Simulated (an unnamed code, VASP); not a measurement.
How long does r²SCAN take for LiPtBr3?

The system is a crystal of composition LiPtBr3. A relaxation of cell and atoms at the r²SCAN+rVV10 level (5 atoms, 4×4×4 k mesh) needed 29 min in VASP, with 1 MPI rank on a virtual AMD Turin.

Starting cell: 5 atoms, space group Pm-3m, edges of 5.121 Å, angles of 90°, 26.85 Å³ per atom. Relaxation of cell and atoms, computed with VASP 6.6.1. Settings: plane waves to 830 eV with PAW (Br, Li_sv, Pt); a 4×4×4 k mesh; no spin polarisation. r²SCAN+rVV10 took 29 min with 1 MPI rank on a virtual AMD Turin. Result: relaxed volume 27.38 Å³/atom, no gap.

The time of r²SCAN+rVV10 includes a first relaxation with PBE, which took 3.1 min. A busy host probably lengthened the run of r²SCAN+rVV10.

Starting cell: 5 atoms, space group Pm-3m, edges of 5.069 Å, angles of 90°, 26.04 Å³ per atom. Relaxation of cell and atoms, run with the unnamed code. Further output: fields on a grid. Settings: plane waves to 420 eV with PAW; a 4×4×4 k mesh; no spin polarisation; PBEsol. Result: relaxed volume 26.85 Å³/atom, no gap.

Each step of the r²SCAN+rVV10 run was launched with:
    mpirun -np 1 vasp_std > vasp.out

Each time is the wall time of a single run on a host shared with other jobs, which makes it rough. Results belong to these settings; their convergence is not shown here.
